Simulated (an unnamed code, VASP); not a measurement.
Mg13: results and run times by method

The system is a supercell of composition Mg13. A relaxation of the atoms at the r²SCAN level (13 atoms, 2×2×2 k mesh) needed 37 min in VASP, with 1 MPI rank on an Intel Xeon.

Starting cell: 13 atoms, edges of 6.420, 9.630 and 5.213 Å, angles of 90°, 90° and 120°, 21.47 Å³ per atom. Relaxation of the atoms, run with VASP 6.6.1. Settings: plane waves to 520 eV with PAW (Mg); a 2×2×2 k mesh; no spin polarisation. r²SCAN took 37 min with 1 MPI rank on an Intel Xeon. Result: no gap.

The time of r²SCAN includes a first step with PBE, which took 43 s.

Starting cell: 13 atoms, edges of 6.420, 9.630 and 5.213 Å, angles of 90°, 90° and 120°, 21.47 Å³ per atom. Its atoms' positions may differ from those above. Relaxation of the atoms, run with the unnamed code. Settings: plane waves to 420 eV with PAW; a 3×2×3 k mesh; no spin polarisation; PBEsol. Result: no gap.

Each step of the r²SCAN run was launched with:
    mpirun -np 1 vasp_std > vasp.out

Each time is the wall time of a single run on a shared host, where other jobs can slow it. The unnamed code was a development build of December 2026. The 2×2×2 mesh is coarse, and a denser one would cost more. Results belong to these settings; their convergence is not shown here.
